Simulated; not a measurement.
C6H8O at 9 levels of theory: results, times and hardware

C6H8O (SMILES Cc1ccc(C)o1) has 15 atoms, and is taken here as neutral and with spin multiplicity 1. A run at the CCSD(T)/def2-SVP level (138 basis functions) took 45 s, on 2 threads of an Intel Xeon at 2.7 GHz.

Neighbour distances: C–O 1.36 Å, C–C 1.35 to 1.48 Å, C–H 1.08 to 1.09 Å. Single points, computed with an electronic-structure code. Settings: def2-TZVPP. Each one ran with 8 threads of an Intel Xeon at 2.5 GHz (Skylake/Cascade Lake).

Method     Energy (hartree)  Wall time  Notes
LDA        −306.08388        5.7 s
PBE-D4     −308.40654        11 s
r²SCAN-D4  −308.61080        13 s
B3LYP-D4   −308.81083        12 s
PBE0-D4    −308.43222        11 s
ωB97M-V    −308.65527        26 s
B2PLYP     −308.52128        29 s       7 frozen orbitals

No ratio to PBE-D4 is drawn for the higher levels, because of possibly different loads on the hosts.

Another geometry was used too. Neighbour distances: C–O 1.37 Å, C–C 1.37 to 1.49 Å, C–H 1.09 to 1.10 Å. Single points, computed with an electronic-structure code. Each one ran with 2 threads of an Intel Xeon at 2.7 GHz.

Method   Basis                     Energy (hartree)  Correlation energy (hartree)  Wall time  Notes
MP2      def2-TZVPP                −308.04185        −1.21521                      16 s       7 frozen orbitals
CCSD(T)  def2-SVP (138 functions)  −307.56752        −1.08315                      45 s       7 frozen orbitals

No ratio is drawn from the two times, since the runs differ in settings.

The CCSD(T)/def2-SVP run was launched with:
    dft run input.yaml --threads 2 --pin off --max-ram 5220MiB --events-out events.jsonl --progress --plain --runs-dir runs

Times are wall-clock times, each measured once on a host shared with other jobs, which makes it rough. The times of the program are those of a development build of December 2026. Unless noted, its times include a search for a lower state from other starts. Results belong to these settings; their convergence is not shown here.
